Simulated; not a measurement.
# Timings for C7H14O2: r²SCAN, PBE0 and more

C7H14O2 (SMILES CCC(=O)OCC(C)C) has 23 atoms, and is taken here as neutral and with spin multiplicity 1. A run at the PBE0-D4/def2-TZVP level (363 basis functions) took 7.5 s, on 4 threads of an Arm Neoverse V1. Every run below took under ten seconds.

Neighbour distances: C–O 1.20 to 1.43 Å, C–C 1.51 to 1.53 Å, C–H 1.09 to 1.10 Å. Single points, computed with an electronic-structure code. Hardware for each run: 4 threads of an Arm Neoverse V1.

| Method | Basis | Energy (hartree) | Wall time | Notes |
| --- | --- | --- | --- | --- |
| r²SCAN-D4 | def2-SVP (196 functions) | −425.08722 | 3.6 s | no search from other starts |
| HF | STO-3G (59 functions) | −417.70796 | 0.36 s |  |

No ratio is drawn from the two times, since the runs differ in settings.

Another geometry was used too. Neighbour distances: C–O 1.22 to 1.44 Å, C–C 1.52 to 1.53 Å, C–H 1.11 Å. Single point, run with an electronic-structure code. Settings: def2-TZVP (363 functions). PBE0-D4 took 7.5 s on 4 threads of an Arm Neoverse V1. Result: energy −425.32394 hartree.

The PBE0-D4/def2-TZVP run was launched with `dft run input.yaml --threads 4 --pin off --max-ram 8700MiB --events-out events.jsonl --progress --plain --runs-dir runs`.

Times are wall-clock times, each measured once on a host shared with other jobs, which makes it rough. The times of the program are those of a development build of December 2026. Unless noted, its times include a search for a lower state from other starts. Results belong to these settings; their convergence is not shown here.
